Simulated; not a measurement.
# Timings for BeAl14N16: PBE, HSE06 and more

The system is a supercell of composition BeAl14N16 with a charge of −4 per cell. A run at the HSE06 level (31 atoms, 1×1×1 shifted k mesh) took 10 s, on 8 threads of an Intel Xeon Platinum 8259CL (Cascade Lake). Every run below took under a minute.

Cell: 31 atoms, edges of 6.260, 6.260 and 10.035 Å, angles of 90°, 90° and 120°, 10.98 Å³ per atom. Single points with forces, run with an electronic-structure code. Settings: no spin polarisation. Hardware for each run: 8 threads of an Intel Xeon Platinum 8259CL (Cascade Lake).

| Method | Basis | k mesh | Gap (eV) | Largest force (eV/Å) | Wall time |
| --- | --- | --- | --- | --- | --- |
| LDA | PAW (an earlier set), 420 eV | 1×1×1 shifted | 3.83 | 0.329 | 1.3 s |
| PBE | PAW (an earlier set), 420 eV | 2×2×2 shifted | 3.42 | 0.434 | 2.4 s |
| r²SCAN | PAW (an earlier set), 500 eV | 1×1×1 shifted | 4.50 | 0.308 | 2.5 s |
| HSE06 | PAW (an earlier set), 420 eV | 1×1×1 shifted | 5.26 | 0.275 | 10 s |

At the same numerical settings on the same kind of machine, HSE06 took about 7.8 times as long as LDA. No ratio to LDA is drawn for r²SCAN, since the runs differ in settings. The gap is 1.43 eV wider with HSE06 than with LDA.

The HSE06 run was launched with `dft run input.yaml --threads 8 --pin off --max-ram 18841MiB --backend cpu --events-out ev --progress --plain --runs-dir out`.

Each time is the wall time of a single run on a shared host, where other jobs can slow it. The program was a development build of December 2026, and later builds may differ in speed. Gaps lie between the cell's highest filled and lowest empty level on the k mesh. The 1×1×1 mesh is coarse, and a denser one would cost more. Results belong to these settings; their convergence is not shown here.
